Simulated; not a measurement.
# SiNH3S at 3 levels of theory: results, times and hardware

SiNH3S (SMILES NS[SiH]) has 6 atoms, and is taken here as neutral and with spin multiplicity 1. A run at the CCSD(T)/def2-TZVP level (123 basis functions) took 5.1 s, on 2 threads of an Arm Neoverse V2. Every run below took under ten seconds.

Neighbour distances: Si–S 2.17 Å, N–S 1.73 Å, Si–H 1.49 Å, N–H 1.01 Å. Single points, run with an electronic-structure code. Each run used 2 threads of an Arm Neoverse V2.
- r²SCAN-D4 (def2-SVP, 65 functions; no search from other starts): 0.76 s; energy −743.84464 hartree, HOMO–LUMO gap 2.26 eV
- HF (STO-3G, 26 functions): 0.06 s; energy −734.19071 hartree

No cost ratio is given, since the runs differ in settings.

Another geometry was used too. Neighbour distances: Si–S 2.10 Å, N–S 1.72 Å, Si–H 1.54 Å, N–H 1.02 Å. Single point, run with an electronic-structure code. Settings: def2-TZVP (123 functions). CCSD(T) (11 frozen orbitals) took 5.1 s on 2 threads of an Arm Neoverse V2. Result: energy −743.20227 hartree, correlation energy −0.54723 hartree.

The CCSD(T)/def2-TZVP run was launched with `dft run input.yaml --threads 2 --pin off --max-ram 5220MiB --events-out events.jsonl --progress --plain --runs-dir runs`.

Times are wall-clock times, each measured once on a shared host, where other jobs can slow it. The times of the program are those of a development build of December 2026. Unless noted, its times include a search for a lower state from other starts. Results belong to these settings; their convergence is not shown here.
